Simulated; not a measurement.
# AlNH4 at 2 levels of theory: results, times and hardware

AlNH4 has 6 atoms, and is taken here as neutral and with spin multiplicity 1. A geometry optimisation at the B3LYP/6-31G* level (42 basis functions) took 11 s, on 1 thread of an Intel Xeon 6975P-C (Granite Rapids).

Neighbour distances at the start: Al–H 1.70 Å, N–H 1.02 to 1.04 Å. No bond of normal length joins AlH and NH3, which come within 2.08 Å. Geometry optimisation, computed with an electronic-structure code. Settings: 6-31G* (42 functions). B3LYP took 11 s on 1 thread of an Intel Xeon 6975P-C (Granite Rapids). Result: energy −299.55852 hartree, dipole 5.46 D.

Neighbour distances at the start: Al–H 1.68 Å, N–H 1.03 to 1.04 Å. No bond of normal length joins AlH and NH3, which come within 2.76 Å. Geometry optimisation, run with an electronic-structure code. Settings: def2-SVP (52 functions). BLYP-D4 took 18 s on 1 thread of an Arm Neoverse V2. Result: energy −299.41152 hartree, dipole 5.20 D.

The B3LYP/6-31G* run was launched with `dft run input.yaml --threads 1 --pin off --max-ram 2048MiB --backend cpu --events-out ev --progress --plain --runs-dir out`.

Times are wall-clock times, each measured once on a shared host, where other jobs can slow it. The times of the program are those of a development build of December 2026. Unless noted, its times include a search for a lower state from other starts. The results hold for the settings shown, and need not be converged.
